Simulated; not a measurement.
# How long does RPA@PBE take for Cu3O2?

Cu3O2 has 5 atoms, and is taken here with a charge of +1 and with spin multiplicity 1. A run at the RPA@PBE/def2-TZVP level (197 basis functions) took 21 s, on 4 threads of an Arm Neoverse V1, building on an earlier run.

Neighbour distances: Cu–Cu 2.43 Å, Cu–O 1.91 Å. Single points, run with an electronic-structure code. Settings: no search from other starts. Hardware for each run: 4 threads of an Arm Neoverse V1.

| Method | Basis | Energy (hartree) | Correlation energy (hartree) | HOMO–LUMO gap (eV) | Wall time | Notes |
| --- | --- | --- | --- | --- | --- | --- |
| LDA | def2-TZVP (197 functions) | −5062.48669 | – | 0.58 | 1.8 s | started from an earlier run |
| PBE-D4 | def2-TZVP (197 functions) | −5070.94041 | – | 0.61 | 3.6 s | started from an earlier run; also forces |
| B97M-V | def2-TZVP (197 functions) | −5070.73289 | – | 0.87 | 11 s | started from an earlier run |
| r²SCAN-D4 | def2-TZVP (197 functions) | −5071.70298 | – | 0.76 | 7.0 s | started from an earlier run |
| HF | STO-3G (64 functions) | −5008.47536 | – | 3.95 | 3.6 s |  |
| PBE0-D4 | def2-TZVP (197 functions) | −5070.87694 | – | 2.71 | 6.0 s | started from an earlier run |
| r²SCANh-D4 | def2-TZVP (197 functions) | −5071.60811 | – | 1.57 | 9.0 s | started from an earlier run |
| RPA@PBE | def2-TZVP (197 functions) | −5068.40955 | −2.41205 | – | 21 s | 29 frozen orbitals; started from an earlier run |

No ratio to PBE-D4/def2-TZVP is drawn for the higher levels, since the runs differ in settings.

The RPA@PBE/def2-TZVP run was launched with `dft run in.yaml --threads 4 --pin off --events-out ev --progress --plain --max-ram 4787MiB`.

Times are wall-clock times, each measured once on a host shared with other jobs, which makes it rough. The program was a development build of December 2026, and later builds may differ in speed. Results belong to these settings; their convergence is not shown here.
